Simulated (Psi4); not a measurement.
# How long does r²SCAN take for Li2N2H4?

Li2N2H4 has 8 atoms, and is taken here as neutral and with spin multiplicity 1. A run at the r²SCAN/def2-SVPD level (96 basis functions) finished in 66 s in Psi4, on 1 thread of an Intel Xeon Platinum 8259CL (Cascade Lake). Every run below took under five minutes.

Neighbour distances: Li–N 1.92 Å, Li–Li 2.31 Å, N–H 1.02 Å. Single points, run with Psi4 1.11. Settings: def2-SVPD (96 functions). Each run used 1 thread of an Intel Xeon Platinum 8259CL (Cascade Lake).
- BLYP (also forces): 30 s; energy −126.92448 hartree, HOMO–LUMO gap 3.31 eV
- r²SCAN: 66 s; energy −126.88739 hartree, HOMO–LUMO gap 4.16 eV

No cost ratio is given, since the runs differ in settings.

The r²SCAN run was launched with `psi4 -i h4li2n2.inp -o h4li2n2.out -n 1`.

Each time is the wall time of a single run on a host shared with other jobs, which makes it rough. The results hold for the settings shown, and need not be converged.
